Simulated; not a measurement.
# Ir3Ga: results and run times by method

The system is a crystal of composition Ir3Ga. A run at the r²SCAN level (4 atoms, 10×10×16 k mesh) finished in 5.6 min, on 1 thread of an Intel Xeon at 2.5 GHz (Skylake/Cascade Lake). Every run below took under ten minutes.

Cell: 4 atoms, space group Cmmm, edges of 4.684, 4.684 and 2.768 Å, angles of 90°, 90° and 107.2°, 14.50 Å³ per atom. Single points with forces, stress, bands on a path, DOS, Bader charges, populations and fields on a grid, run with an electronic-structure code. Settings: a 10×10×16 k mesh; no spin polarisation. Hardware for each run: 1 thread of an Intel Xeon at 2.5 GHz (Skylake/Cascade Lake).

| Method | Basis | Gap (eV) | Pressure (GPa) | Wall time |
| --- | --- | --- | --- | --- |
| PBE | PAW, 420 eV | none | 0.0 | 3.8 min |
| r²SCAN | PAW, 500 eV | none | −6.8 | 5.6 min |

No cost ratio is given, since the runs differ in settings.

The r²SCAN run was launched with `dft run input.yaml --threads 1 --pin off --max-ram 2560MiB --backend cpu --events-out ev --progress --plain --runs-dir out`.

Each time is the wall time of a single run on a shared host, where other jobs can slow it. The program was a development build of December 2026, and later builds may differ in speed. Results belong to these settings; their convergence is not shown here.
